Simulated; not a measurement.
GaH2OBrCl2: results and run times by method

GaH2OBrCl2 has 7 atoms, and is taken here as neutral and with spin multiplicity 1. A geometry optimisation at the B3LYP-D4/def2-SVP level (124 basis functions) took 30 s, on 4 threads of an Arm Neoverse V2.

Neighbour distances at the start: Ga–Cl 2.13 to 2.22 Å, Ga–O 1.77 Å, Br–H 1.50 Å, O–H 0.97 Å. No bond of normal length joins GaHOCl2 and HBr, which come within 2.57 Å. Geometry optimisation, run with an electronic-structure code. Settings: def2-SVP (124 functions). B3LYP-D4 took 30 s on 4 threads of an Arm Neoverse V2. Result: energy −5495.19330 hartree, dipole 2.93 D.

Neighbour distances at the start: Ga–Cl 2.13 Å, Ga–O 1.78 Å, Br–H 1.49 Å, O–H 0.95 Å. No bond of normal length joins GaHOCl2 and HBr, which come within 2.21 Å. Geometry optimisation, run with an electronic-structure code. Settings: def2-SVP (124 functions). HF took 35 s on 2 threads of an Arm Neoverse V2. Result: energy −5489.93995 hartree, dipole 2.59 D.

The B3LYP-D4 run was launched with:
    dft run input.yaml --threads 4 --pin off --max-ram 5120MiB --backend cpu --events-out ev --progress --plain --runs-dir out

Each time is the wall time of a single run on a shared host, where other jobs can slow it. The program was a development build of December 2026, and later builds may differ in speed. Unless noted, its times include a search for a lower state from other starts. Results belong to these settings; their convergence is not shown here.
